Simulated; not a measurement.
# Timings for Ga36GeN34: PBE, HSE06 and more

The system is a supercell of composition Ga36GeN34 with a charge of +1 per cell. A run at the HSE06 level (71 atoms, 1×1×1 shifted k mesh) took 1.7 min, on one NVIDIA H100 GPU and 4 threads of an AMD EPYC 7R13 (Zen 3), building on an earlier run.

Cell: 71 atoms, edges of 9.656, 9.656 and 10.487 Å, angles of 90°, 90° and 120°, 11.93 Å³ per atom. Single points with forces, computed with an electronic-structure code. Settings: spin-polarised; total moment held. Each run used one NVIDIA H100 GPU and 4 threads of an AMD EPYC 7R13 (Zen 3).

| Method | Basis | k mesh | Gap (eV) | Largest force (eV/Å) | Net moment (μB) | Wall time | Notes |
| --- | --- | --- | --- | --- | --- | --- | --- |
| PBE | PAW (an earlier set), 420 eV | 2×2×2 shifted | 0.03 | 0.271 | 1.00 | 28 s | started from an earlier run; also populations, field gradients and analysis of states |
| r²SCAN | PAW (an earlier set), 500 eV | 2×2×2 shifted | 0.24 | 0.348 | 1.00 | 7.1 s |  |
| HSE06 | PAW (an earlier set), 420 eV | 1×1×1 shifted | 1.27 | 0.410 | 1.00 | 1.7 min | started from an earlier run; also populations, field gradients and analysis of states |

No ratio to PBE is drawn for r²SCAN or HSE06, since the runs differ in settings. At one k point in this cell, the results of HSE06 may be off.

Each time is the wall time of a single run on a shared host, where other jobs can slow it. Other jobs may have used the GPU too. The program was a development build of December 2026, and later builds may differ in speed. With spin, its times can include a search for a lower state. Gaps lie between the cell's highest filled and lowest empty level on the k mesh. The 1×1×1 mesh is coarse, and a denser one would cost more. The results hold for the settings shown, and need not be converged.
